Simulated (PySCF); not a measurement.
# Timings for C6H5Cl: WP04 and PBE0

C6H5Cl (SMILES C#CC1CC1=CCl) has 12 atoms, and is taken here as neutral and with spin multiplicity 1. A TDDFT calculation at the PBE0/def2-SVPD level (187 basis functions) finished in 35 s in PySCF, on 1 thread of an Intel Xeon Platinum 8175M (Skylake).

Neighbour distances: C–Cl 1.74 Å, C–C 1.20 to 1.52 Å, C–H 1.05 to 1.09 Å. TDDFT calculations with polarisability, computed with PySCF 2.14.0 (with in-house routines). Settings: density fitting. Hardware for each run: 1 thread of an Intel Xeon Platinum 8175M (Skylake).

| Method | Basis | Lowest singlet excitation (eV) | HOMO–LUMO gap (eV) | Wall time | Notes |
| --- | --- | --- | --- | --- | --- |
| PBE0 | def2-SVPD (187 functions) | 5.90 | 6.97 | 35 s | 6 singlets and 2 triplets |
| WP04 | 6-311G** (164 functions) | 5.63 | 6.03 | 30 s | 6 singlets and 2 triplets |

No cost ratio is given, since the runs differ in settings.

Each time is the wall time of a single run on a host shared with other jobs, which makes it rough. Results belong to these settings; their convergence is not shown here.
